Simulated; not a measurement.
# CH5FOSeSi: results and run times by method

CH5FOSeSi (SMILES FCO[SiH2][SeH]) has 10 atoms, and is taken here as neutral and with spin multiplicity 1. A run at the CCSD(T)/def2-TZVPP level (253 basis functions) needed 2.4 min, on 4 threads of an Intel Xeon at 2.6 GHz.

Neighbour distances include: Si–Se 2.27 Å, Si–O 1.65 Å, C–F 1.38 Å, C–O 1.37 Å. Single points, computed with an electronic-structure code. Each one ran with 4 threads of an Intel Xeon at 2.6 GHz.

| Method | Basis | Energy (hartree) | Correlation energy (hartree) | HOMO–LUMO gap (eV) | Dipole (D) | Wall time | Notes |
| --- | --- | --- | --- | --- | --- | --- | --- |
| PBE-D4 | def2-TZVPP (253 functions) | −2906.65876 | – | 5.30 | 1.46 | 2.2 s | also forces |
| r²SCAN-D4 | def2-TZVPP (253 functions) | −2907.25642 | – | 5.90 | 1.55 | 3.9 s | also forces |
| B3LYP-D4 | def2-TZVPP (253 functions) | −2907.46658 | – | 6.81 | 1.53 | 4.5 s | also forces |
| PBE0-D4 | def2-TZVPP (253 functions) | −2906.76977 | – | 7.34 | – | 2.8 s |  |
| ωB97X-V | def2-TZVPP (253 functions) | −2907.05756 | – | 11.71 | – | 7.0 s |  |
| B2PLYP | def2-TZVPP (253 functions) | −2906.75607 | – | – | – | 5.5 s | 17 frozen orbitals |
| MP2 | def2-QZVPP (480 functions) | −2905.51408 | −1.41619 | – | – | 20 s | 17 frozen orbitals |
| CCSD(T) | def2-TZVPP (253 functions) | −2905.15061 | −1.11914 | – | – | 2.4 min | 17 frozen orbitals |

On like hardware and at like settings, r²SCAN-D4/def2-TZVPP took about 1.8 times as long as PBE-D4/def2-TZVPP, and B3LYP-D4/def2-TZVPP about 2.0 times. No ratio to PBE-D4/def2-TZVPP is drawn for the other higher levels, since the runs differ in settings.

The CCSD(T)/def2-TZVPP run was launched with `dft run in.yaml --threads 4 --pin off --events-out ev --progress --plain --max-ram 10444MiB`.

Each time is the wall time of a single run on a shared host, where other jobs can slow it. The program was a development build of December 2026, and later builds may differ in speed. Unless noted, its times include a search for a lower state from other starts. The results hold for the settings shown, and need not be converged.
